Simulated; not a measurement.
# The cost of calculations on Al32As31H

The system is a supercell of composition Al32As31H. A run at the HSE06 level (64 atoms, 1×1×1 k mesh) finished in 96 s, on one NVIDIA H100 GPU and 2 threads of an AMD EPYC 7R13 (Zen 3). Every run below took under five minutes.

Cell: 64 atoms, edges of 11.348 Å, angles of 90°, 22.83 Å³ per atom. Single points with forces, populations and analysis of states, run with an electronic-structure code. Settings: plane waves to 420 eV with PAW; no spin polarisation. Each run used one NVIDIA H100 GPU and 2 threads of an AMD EPYC 7R13 (Zen 3).
- PBE (1×1×1 shifted mesh; symmetry off): 23 s; gap 1.72 eV, largest force 0.135 eV/Å
- HSE06 (1×1×1 mesh): 96 s; gap 1.70 eV, largest force 0.660 eV/Å

No ratio is drawn from the two times, since the runs differ in settings. A busy host probably lengthened the run of PBE.

The HSE06 run was launched with `dft run in.yaml --threads 2 --pin off --max-ram 30400MiB --runs-dir r --events-out ev --progress --plain --backend cuda --devices 0, --max-vram 18GiB`.

Times are wall-clock times, each measured once on a shared host, where other jobs can slow it. Other jobs may have used the GPU too. The times of the program are those of a development build of December 2026. Gaps lie between the cell's highest filled and lowest empty level on the k mesh. The results hold for the settings shown, and need not be converged.
